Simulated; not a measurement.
# KSiH3Cl: results and run times by method

KSiH3Cl (SMILES [K+].[SiH3]Cl) has 6 atoms, and is taken here with a charge of +1 and with spin multiplicity 1. A run at the CCSD(T)/def2-TZVPPD level (186 basis functions) finished in 38 s, on 2 threads of an Arm Neoverse V2. Every run below took under a minute.

Neighbour distances: Si–Cl 2.11 Å, Si–H 1.47 to 1.48 Å. No bond of normal length joins K and SiH3Cl, which come within 3.83 Å. Single points, run with an electronic-structure code. Settings: def2-TZVPPD (186 functions). Each one ran with 2 threads of an Arm Neoverse V2.
- PBE-D4: 2.7 s; energy −1350.75394 hartree
- r²SCAN-D4: 6.0 s; energy −1351.22438 hartree
- B3LYP-D4: 3.7 s; energy −1351.37931 hartree
- PBE0-D4: 3.5 s; energy −1350.87386 hartree, HOMO–LUMO gap 7.00 eV
- ωB97M-V: 13 s; energy −1351.23909 hartree
- CCSD(T) (15 frozen orbitals): 38 s; energy −1349.80347 hartree, correlation energy −0.53744 hartree

On like hardware and at like settings, r²SCAN-D4 took about 2.2 times as long as PBE-D4, ωB97M-V about 4.6 times and CCSD(T) about 14 times.

The CCSD(T) run was launched with `dft run in.yaml --threads 2 --pin off --events-out ev --progress --plain --max-ram 5222MiB`.

Each time is the wall time of a single run on a host shared with other jobs, which makes it rough. The program was a development build of December 2026, and later builds may differ in speed. Unless noted, its times include a search for a lower state from other starts. Results belong to these settings; their convergence is not shown here.
